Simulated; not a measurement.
# How long does MP2 take for C6H5CaO?

C6H5CaO (SMILES [Ca][O]c1ccccc1) has 13 atoms, and is taken here as neutral and with spin multiplicity 2. A run at the MP2/def2-TZVPPD level finished in 27 s, on 8 threads of an Intel Xeon 6975P-C (Granite Rapids). Every run below took under a minute.

Neighbour distances: Ca–O 2.00 Å, C–O 1.33 Å, C–C 1.38 to 1.40 Å, C–H 1.08 Å. Single points, run with an electronic-structure code. Settings: def2-TZVPPD; unrestricted. Hardware for each run: 8 threads of an Intel Xeon 6975P-C (Granite Rapids).

| Method | Energy (hartree) | Correlation energy (hartree) | Wall time | Notes |
| --- | --- | --- | --- | --- |
| LDA | −980.11668 | – | 2.4 s |  |
| PBE | −984.01267 | – | 3.6 s |  |
| HF | −981.90844 | – | 43 s |  |
| B3LYP | −984.63652 | – | 8.0 s |  |
| CAM-B3LYP | −984.48700 | – | 11 s |  |
| ωB97X-V | −984.42396 | – | 15 s |  |
| B2PLYP | −984.21410 | – | 22 s | 12 frozen orbitals |
| MP2 | −983.26216 | −1.35370 | 27 s | 12 frozen orbitals |

No ratio to PBE is drawn for the higher levels, because of searches for a lower state. ⟨S²⟩ of the unrestricted determinant reaches 1.03, against 0.75 for a pure spin state.

The MP2 run was launched with `dft run input.yaml --threads 8 --pin off --max-ram 16384MiB --backend cpu --events-out ev --progress --plain --runs-dir out`.

Each time is the wall time of a single run on a shared host, where other jobs can slow it. The program was a development build of December 2026, and later builds may differ in speed. Unless noted, its times include a search for a lower state from other starts. The results hold for the settings shown, and need not be converged.
